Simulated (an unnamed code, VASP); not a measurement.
# Ga2Al8As10: results and run times by method

The system is an interface cell of composition Ga2Al8As10. A run at the HSE06 level (20 atoms, 4×4×1 k mesh) finished in 4.1 min in the unnamed code, on 7 threads of an Arm Neoverse V2.

Cell: 20 atoms, edges of 4.002, 4.002 and 28.389 Å, angles of 90°. Single point with forces, populations and analysis of states, run with the unnamed code. Settings: plane waves to 420 eV with PAW; a 4×4×1 k mesh; no spin polarisation. HSE06 took 4.1 min on 7 threads of an Arm Neoverse V2. Result: gap 1.99 eV, largest force 0.069 eV/Å.

The cell is the same as above. Single point with forces and stress, run with VASP 6.6.1. Settings: plane waves to 400 eV with PAW (Al, As, Ga_d); a 6×6×1 k mesh; no spin polarisation; PBEsol. Result: gap 1.24 eV, largest force 0.008 eV/Å.

Each time is the wall time of a single run on a host shared with other jobs, which makes it rough. The times of the unnamed code are those of a development build of December 2026. Gaps lie between the cell's highest filled and lowest empty level on the k mesh. The results hold for the settings shown, and need not be converged.
